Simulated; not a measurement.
# MgBH3Te: results and run times by method

MgBH3Te (SMILES [BH2][Mg][TeH]) has 6 atoms, and is taken here as neutral and with spin multiplicity 1. A run at the CCSD(T)/def2-TZVPP level (155 basis functions) took 60 s, on 2 threads of an Arm Neoverse V2. Every run below took under five minutes.

Neighbour distances: Mg–Te 2.65 Å, Mg–B 2.27 Å, Te–H 1.66 Å, B–H 1.20 Å. Single points, computed with an electronic-structure code. Settings: def2-TZVPP (155 functions); core potential. Hardware for each run: 2 threads of an Arm Neoverse V2.

| Method | Energy (hartree) | Correlation energy (hartree) | HOMO–LUMO gap (eV) | Wall time | Notes |
| --- | --- | --- | --- | --- | --- |
| PBE-D4 | −494.56000 | – | – | 1.7 s |  |
| r²SCAN-D4 | −494.79719 | – | – | 3.7 s |  |
| B3LYP-D4 | −494.86854 | – | – | 2.5 s |  |
| PBE0-D4 | −494.60867 | – | 3.72 | 2.3 s |  |
| ωB97M-V | −494.67755 | – | – | 9.0 s |  |
| CCSD(T) | −493.82902 | −0.78761 | – | 60 s | 6 frozen orbitals |

With matching settings and hardware, r²SCAN-D4 took about 2.2 times as long as PBE-D4, ωB97M-V about 5.4 times and CCSD(T) about 36 times.

The CCSD(T) run was launched with `dft run in.yaml --threads 2 --pin off --events-out ev --progress --plain --max-ram 4352MiB`.

Each time is the wall time of a single run on a shared host, where other jobs can slow it. The program was a development build of December 2026, and later builds may differ in speed. Unless noted, its times include a search for a lower state from other starts. Results belong to these settings; their convergence is not shown here.
